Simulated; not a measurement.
# What PBE and CCSD(T) cost for CH7BGaNO

CH7BGaNO has 12 atoms, and is taken here with a charge of +1 and with spin multiplicity 2. A run at the CCSD(T)/def2-TZVPP level (270 basis functions) needed 15 s, on one NVIDIA H100 GPU and 2 threads of an AMD EPYC 7R13 (Zen 3). Every run below took under five minutes.

Neighbour distances include: Ga–O 1.80 Å, Ga–N 1.83 Å, Ga–B 2.09 Å, B–C 1.55 Å. Single points, run with an electronic-structure code. Settings: unrestricted.

| Method | Basis | Energy (hartree) | Correlation energy (hartree) | Wall time | Hardware | Notes |
| --- | --- | --- | --- | --- | --- | --- |
| PBE-D4 | def2-TZVPP (270 functions) | −2121.25766 | – | 18 s | 2 threads, AMD EPYC 7R13 (Zen 3) |  |
| r²SCAN-D4 | def2-TZVPP (270 functions) | −2121.66970 | – | 37 s | 2 threads, AMD EPYC 7R13 (Zen 3) |  |
| B3LYP-D4 | def2-TZVPP (270 functions) | −2121.85561 | – | 28 s | 2 threads, AMD EPYC 7R13 (Zen 3) |  |
| PBE0-D4 | def2-TZVPP (270 functions) | −2121.30050 | – | 18 s | 2 threads, AMD EPYC 7R13 (Zen 3) |  |
| ωB97M-V | def2-TZVPP (270 functions) | −2121.58025 | – | 72 s | 2 threads, AMD EPYC 7R13 (Zen 3) |  |
| B2PLYP | def2-TZVPP (270 functions) | −2121.25259 | – | 37 s | 2 threads, AMD EPYC 7R13 (Zen 3) | 13 frozen orbitals |
| MP2 | def2-QZVPP (527 functions) | −2120.26789 | −1.20208 | 17 s | 1 × NVIDIA H100 + 2 threads, AMD EPYC 7R13 (Zen 3) | 13 frozen orbitals |
| CCSD(T) | def2-TZVPP (270 functions) | −2119.99461 | −0.97862 | 15 s | 1 × NVIDIA H100 + 2 threads, AMD EPYC 7R13 (Zen 3) | 13 frozen orbitals |

No ratio to PBE-D4/def2-TZVPP is drawn for the higher levels, because of different hardware or settings or searches for a lower state.

The CCSD(T)/def2-TZVPP run was launched with `dft run in.yaml --threads 2 --pin off --events-out ev --progress --plain --max-ram 22528MiB --backend cuda --devices 0, --max-vram 18GiB`.

Times are wall-clock times, each measured once on a host shared with other jobs, which makes it rough. Other jobs may have used the GPU too. The program was a development build of December 2026, and later builds may differ in speed. Unless noted, its times include a search for a lower state from other starts. Results belong to these settings; their convergence is not shown here.
